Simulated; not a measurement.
# SiPF: results and run times by method

SiPF has 3 atoms, and is taken here as neutral and with spin multiplicity 3, which need not be its ground state. A run at the CCSD(T)/def2-QZVPP level (197 basis functions) needed 6.4 min, on 4 threads of an Arm Neoverse V1. Every run below took under ten minutes.

Neighbour distances: Si–P 2.22 Å, P–F 1.61 Å. Single points, computed with an electronic-structure code. Settings: unrestricted.

| Method | Basis | Energy (hartree) | Correlation energy (hartree) | Wall time | Hardware | Notes |
| --- | --- | --- | --- | --- | --- | --- |
| LDA | cc-pVDZ (50 functions) | −727.54660 | – | 9.0 s | 1 thread, Intel Xeon at 2.5 GHz |  |
| PBE | cc-pVDZ (50 functions) | −730.20630 | – | 17 s | 1 thread, Intel Xeon at 2.5 GHz |  |
| r²SCAN | cc-pVDZ (50 functions) | −730.50431 | – | 20 s | 1 thread, Intel Xeon at 2.5 GHz |  |
| HF | cc-pVDZ (50 functions) | −729.04537 | – | 26 s | 1 thread, Intel Xeon at 2.5 GHz |  |
| B3LYP | cc-pVDZ (50 functions) | −730.63362 | – | 11 s | 1 thread, Intel Xeon at 2.5 GHz |  |
| PBE0 | cc-pVDZ (50 functions) | −730.25558 | – | 8.5 s | 1 thread, Intel Xeon at 2.5 GHz |  |
| ωB97M-V | cc-pVDZ (50 functions) | −730.54026 | – | 41 s | 1 thread, Intel Xeon at 2.5 GHz |  |
| B2PLYP | cc-pVDZ (50 functions) | −730.27022 | – | 11 s | 1 thread, Intel Xeon at 2.5 GHz | 11 frozen orbitals |
| RPA@PBE | cc-pVDZ (50 functions) | −729.58357 | −0.57736 | 27 s | 1 thread, Intel Xeon at 2.5 GHz | 11 frozen orbitals |
| BCCD | cc-pVDZ (50 functions) | −729.41484 | −0.36947 | 73 s | 1 thread, Intel Xeon at 2.5 GHz | 11 frozen orbitals |
| CCSD(T) | cc-pVDZ (50 functions) | −729.42666 | −0.38129 | 1.9 min | 1 thread, Intel Xeon at 2.5 GHz | 11 frozen orbitals |
| CCSD(T) | def2-TZVPP (115 functions) | −729.60814 | −0.49478 | 38 s | 1 × NVIDIA H100 + 2 threads, AMD EPYC 7R13 (Zen 3) | 11 frozen orbitals |
| CCSD(T) | def2-QZVPP (197 functions) | −729.67125 | −0.53421 | 6.4 min | 4 threads, Arm Neoverse V1 | 11 frozen orbitals |
| CCSDT(Q) | cc-pVDZ (50 functions) | −729.42936 | −0.38398 | 4.2 min | 1 thread, Intel Xeon at 2.5 GHz | 11 frozen orbitals |

No ratio to PBE/cc-pVDZ is drawn for the higher levels, because of different hardware or settings or searches for a lower state. CCSDT(Q)/cc-pVDZ lies 2.70 millihartree below CCSD(T)/cc-pVDZ. A busy host probably lengthened the runs of LDA/cc-pVDZ, HF/cc-pVDZ and CCSD(T)/cc-pVDZ.

The CCSD(T)/def2-QZVPP run was launched with `dft run in.yaml --threads 4 --pin off --events-out ev --progress --plain --max-ram 9574MiB`.

Each time is the wall time of a single run on a shared host, where other jobs can slow it. Other jobs may have used the GPU too. The program was a development build of December 2026, and later builds may differ in speed. Unless noted, its times include a search for a lower state from other starts. The results hold for the settings shown, and need not be converged.
